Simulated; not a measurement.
# Timings for AlB2Sb3: PBE, HSE06 and more

The system is a crystal of composition AlB2Sb3. A run at the HSE06 level (6 atoms, 6×6×2 k mesh) finished in 3.6 min, on 4 threads of an AMD EPYC (Zen 3). Every run below took under five minutes.

Cell: 6 atoms, space group P3m1, edges of 3.910, 3.910 and 9.825 Å, angles of 90°, 90° and 120°, 21.69 Å³ per atom. Single points with forces, stress and bands on a path, run with an electronic-structure code. Settings: no spin polarisation. Each one ran with 4 threads of an AMD EPYC (Zen 3).
- PBE (plane waves to 420 eV with PAW; 12×12×4 mesh): 18 s; no gap, pressure 1.2 GPa, largest force 0.152 eV/Å
- r²SCAN (plane waves to 500 eV with PAW; 12×12×4 mesh): 27 s; gap 0.13 eV, pressure 0.0 GPa, largest force 0.014 eV/Å
- HSE06 (plane waves to 420 eV with PAW; 6×6×2 mesh): 3.6 min; gap 0.46 eV, pressure −1.0 GPa, largest force 0.100 eV/Å

No ratio to PBE is drawn for r²SCAN or HSE06, since the runs differ in settings.

Starting cell: 6 atoms, space group P3m1, edges of 3.923, 3.923 and 9.898 Å, angles of 90°, 90° and 120°, 21.99 Å³ per atom. Relaxation of cell and atoms, computed with an electronic-structure code. Further output: fields on a grid. Settings: plane waves to 500 eV with PAW; a 12×12×2 k mesh; no spin polarisation. r²SCAN took 65 s on 4 threads of an AMD EPYC (Zen 3). Result: relaxed volume 21.69 Å³/atom, gap 0.14 eV.

The HSE06 run was launched with `dft run input.yaml --threads 4 --pin off --max-ram 6451MiB --backend cpu --events-out ev --progress --plain --runs-dir out`.

Each time is the wall time of a single run on a shared host, where other jobs can slow it. The times of the program are those of a development build of December 2026. Gaps are read on the k mesh, which can miss the band edges. Results belong to these settings; their convergence is not shown here.
